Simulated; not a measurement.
# NaMgH at 14 levels of theory: results, times and hardware

NaMgH has 3 atoms, and is taken here as neutral and with spin multiplicity 3, which need not be its ground state. A run at the full CI/cc-pVTZ level (82 basis functions) took 42 s, on 1 thread of an Arm Neoverse V1. Every run below took under a minute.

Neighbour distances: Na–Mg 3.21 Å, Mg–H 1.79 Å, Na–H 2.30 Å. The geometry need not be a minimum. Single points, computed with an electronic-structure code.

| Method | Basis | Energy (hartree) | Correlation energy (hartree) | Dipole (D) | Wall time | Hardware | Notes |
| --- | --- | --- | --- | --- | --- | --- | --- |
| BLYP | cc-pVTZ (82 functions) | −362.92379 | – | – | 10 s | 1 thread, Arm Neoverse V1 | unrestricted |
| PBE | cc-pVTZ (82 functions) | −362.67807 | – | – | 7.5 s | 1 thread, Arm Neoverse V1 | unrestricted |
| r²SCAN | cc-pVTZ (82 functions) | −362.86376 | – | 1.42 | 14 s | 1 thread, Arm Neoverse V1 | unrestricted; also forces |
| HF | cc-pVTZ (82 functions) | −362.01695 | – | – | 1.7 s | 1 thread, Arm Neoverse V1 | unrestricted |
| B3LYP | cc-pVTZ (82 functions) | −362.95709 | – | – | 9.5 s | 1 thread, Arm Neoverse V1 | unrestricted |
| BHLYP | cc-pVTZ (82 functions) | −362.90887 | – | – | 3.6 s | 1 thread, Arm Neoverse V1 | unrestricted |
| ωB97M-V | cc-pVTZ (82 functions) | −362.87621 | – | 0.67 | 19 s | 1 thread, Arm Neoverse V1 | unrestricted; also forces |
| B2PLYP | cc-pVTZ (82 functions) | −362.68162 | – | – | 6.5 s | 1 thread, Arm Neoverse V1 | 10 frozen orbitals; unrestricted |
| MP2 | aug-cc-pVDZ (63 functions) | −362.03629 | −0.03190 | – | 1.3 s | 1 thread, Arm Neoverse V1 | 10 frozen orbitals; restricted open-shell |
| RPA@PBE | cc-pVTZ (82 functions) | −362.12344 | −0.12213 | – | 12 s | 1 thread, Arm Neoverse V1 | 10 frozen orbitals; unrestricted |
| FIC-NEVPT4(SD)(2,8) | def2-mTZVP (31 functions) | −362.01201 | – | – | 1.3 s | 1 thread, Arm Neoverse V1 | frozen core; restricted open-shell |
| CCSD(T) | cc-pVTZ (82 functions) | −362.06533 | −0.04834 | – | 9.5 s | 1 thread, Arm Neoverse V1 | 10 frozen orbitals; unrestricted; also forces |
| CCSD(T) | def2-QZVPP (151 functions) | −362.06898 | −0.04929 | – | 9.5 s | 4 threads, Arm Neoverse V1 | 10 frozen orbitals; unrestricted |
| CCSDT(Q) | cc-pVTZ (82 functions) | −362.06576 | −0.04877 | – | 37 s | 1 thread, Arm Neoverse V1 | 10 frozen orbitals; unrestricted |
| full CI | cc-pVTZ (82 functions) | −362.06572 | – | – | 42 s | 1 thread, Arm Neoverse V1 | 10 frozen orbitals; restricted open-shell |

No ratio to PBE/cc-pVTZ is drawn for the higher levels, because of different hardware or settings or searches for a lower state. CCSDT(Q)/cc-pVTZ lies 0.43 millihartree below CCSD(T)/cc-pVTZ.

The full CI/cc-pVTZ run was launched with `dft run in.yaml --threads 1 --pin off --events-out ev --progress --plain --max-ram 2393MiB`.

Times are wall-clock times, each measured once on a host shared with other jobs, which makes it rough. The program was a development build of December 2026, and later builds may differ in speed. Unless noted, its times include a search for a lower state from other starts. The results hold for the settings shown, and need not be converged.
